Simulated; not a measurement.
# What PBE and HSE06 cost for CuB17N18

The system is a supercell of composition CuB17N18 with a charge of −1 per cell. A run at the HSE06 level (36 atoms, 1×1×1 shifted k mesh) finished in 81 s, on one NVIDIA H100 GPU and 2 threads of an AMD EPYC 7R13 (Zen 3), building on an earlier run. Every run below took under five minutes.

Cell: 36 atoms, edges of 7.465, 7.465 and 6.495 Å, angles of 90°, 90° and 120°, 8.71 Å³ per atom. Single points with forces, run with an electronic-structure code. Settings: a 1×1×1 shifted k mesh; spin-polarised; total moment held. Each run used one NVIDIA H100 GPU and 2 threads of an AMD EPYC 7R13 (Zen 3).
- PBE (plane waves to 550 eV with PAW (an earlier set)): 14 s; gap 0.47 eV, largest force 0.028 eV/Å, net moment 1.00 μB
- r²SCAN (plane waves to 500 eV with PAW (an earlier set)): 20 s; gap 0.66 eV, largest force 0.436 eV/Å, net moment 1.00 μB
- HSE06 (plane waves to 420 eV with PAW (an earlier set); started from an earlier run; also populations, field gradients and analysis of states): 81 s; gap 2.12 eV, largest force 0.899 eV/Å, net moment 1.00 μB

No ratio to PBE is drawn for r²SCAN or HSE06, since the runs differ in settings.

Times are wall-clock times, each measured once on a shared host, where other jobs can slow it. Other jobs may have used the GPU too. The program was a development build of December 2026, and later builds may differ in speed. With spin, its times can include a search for a lower state. Gaps lie between the cell's highest filled and lowest empty level on the k mesh. The 1×1×1 mesh is coarse, and a denser one would cost more. The results hold for the settings shown, and need not be converged.
